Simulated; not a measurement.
# The cost of calculations on Ti2Si4

Ti2Si4 has 6 atoms, and is taken here as neutral and with spin multiplicity 5, which need not be its ground state. A run at the CCSD(T)/def2-SVP level (134 basis functions) needed 76 s, on 4 threads of an Intel Xeon Platinum 8259CL (Cascade Lake), building on an earlier run.

Neighbour distances: Ti–Si 2.43 to 2.85 Å, Si–Si 2.40 Å. Single points, run with an electronic-structure code. Settings: unrestricted; no search from other starts. Each run used 4 threads of an Intel Xeon Platinum 8259CL (Cascade Lake).

| Method | Basis | Energy (hartree) | Correlation energy (hartree) | Wall time | Notes |
| --- | --- | --- | --- | --- | --- |
| PBE-D4 | def2-TZVP (238 functions) | −2855.86807 | – | 31 s | started from an earlier run |
| r²SCAN-D4 | def2-TZVP (238 functions) | −2856.69475 | – | 50 s | started from an earlier run |
| HF | STO-3G (72 functions) | −2821.67315 | – | 2.9 s |  |
| B3LYP-D4 | def2-TZVP (238 functions) | −2856.92931 | – | 97 s | started from an earlier run |
| PBE0-D4 | def2-TZVP (238 functions) | −2855.97165 | – | 1.7 min | started from an earlier run |
| PBE-QIDH | def2-TZVP (238 functions) | −2855.32465 | – | 64 s | 30 frozen orbitals; started from an earlier run |
| MP2 | def2-TZVP (238 functions) | −2853.52842 | −1.05062 | 40 s | 30 frozen orbitals; started from an earlier run |
| CCSD(T) | def2-SVP (134 functions) | −2852.78486 | −0.92121 | 76 s | 30 frozen orbitals; started from an earlier run |

No ratio to PBE-D4/def2-TZVP is drawn for the higher levels, because of different settings or a start from an earlier run. ⟨S²⟩ of the unrestricted determinant reaches 6.84, against 6.00 for a pure spin state. The T1 diagnostic reaches 0.060, so coupled cluster is less dependable here than usual.

The CCSD(T)/def2-SVP run was launched with `dft run in.yaml --threads 4 --pin off --events-out ev --progress --plain --max-ram 4787MiB`.

Times are wall-clock times, each measured once on a host shared with other jobs, which makes it rough. The program was a development build of December 2026, and later builds may differ in speed. The results hold for the settings shown, and need not be converged.
